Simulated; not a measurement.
# Timings for BiOI: PBE, CCSD(T) and more

BiOI has 3 atoms, and is taken here as neutral and with spin multiplicity 5, which need not be its ground state. A run at the CCSD(T)/def2-TZVPP level (131 basis functions) took 23 s, on 4 threads of an AMD EPYC 9B14, building on an earlier run. Every run below took under a minute.

Neighbour distances: Bi–O 2.16 Å, O–I 2.33 Å. Single points, computed with an electronic-structure code. Settings: unrestricted; no search from other starts; core potential; started from an earlier run. Each run used 4 threads of an AMD EPYC 9B14.

| Method | Basis | Energy (hartree) | Correlation energy (hartree) | Wall time | Notes |
| --- | --- | --- | --- | --- | --- |
| LDA | def2-TZVP (131 functions) | −586.27545 | – | 0.65 s |  |
| PBE-D4 | def2-TZVP (131 functions) | −587.45721 | – | 1.1 s |  |
| r²SCAN-D4 | def2-TZVP (131 functions) | −587.69113 | – | 2.5 s |  |
| CAM-B3LYP-D4 | def2-TZVP (131 functions) | −587.45022 | – | 3.9 s |  |
| PBE0-D4 | def2-TZVP (131 functions) | −587.43668 | – | 3.4 s |  |
| ωB97M-V | def2-TZVP (131 functions) | −587.38530 | – | 13 s |  |
| PBE-QIDH | def2-TZVP (131 functions) | −587.02606 | – | 3.4 s | 9 frozen orbitals |
| MP2 | def2-TZVP (131 functions) | −586.11918 | −1.06209 | 1.6 s | 9 frozen orbitals |
| RPA@PBE | def2-TZVP (131 functions) | −586.44554 | −1.47432 | 2.5 s | 9 frozen orbitals |
| CCSD(T) | def2-TZVPP (131 functions) | −586.11505 | −1.05796 | 23 s | 9 frozen orbitals |

No ratio to PBE-D4/def2-TZVP is drawn for the higher levels, because of different settings or a start from an earlier run. The T1 diagnostic reaches 0.047, so coupled cluster is less dependable here than usual.

The CCSD(T)/def2-TZVPP run was launched with `dft run in.yaml --threads 4 --pin off --events-out ev --progress --plain --max-ram 3916MiB`.

Each time is the wall time of a single run on a shared host, where other jobs can slow it. The program was a development build of December 2026, and later builds may differ in speed. The results hold for the settings shown, and need not be converged.
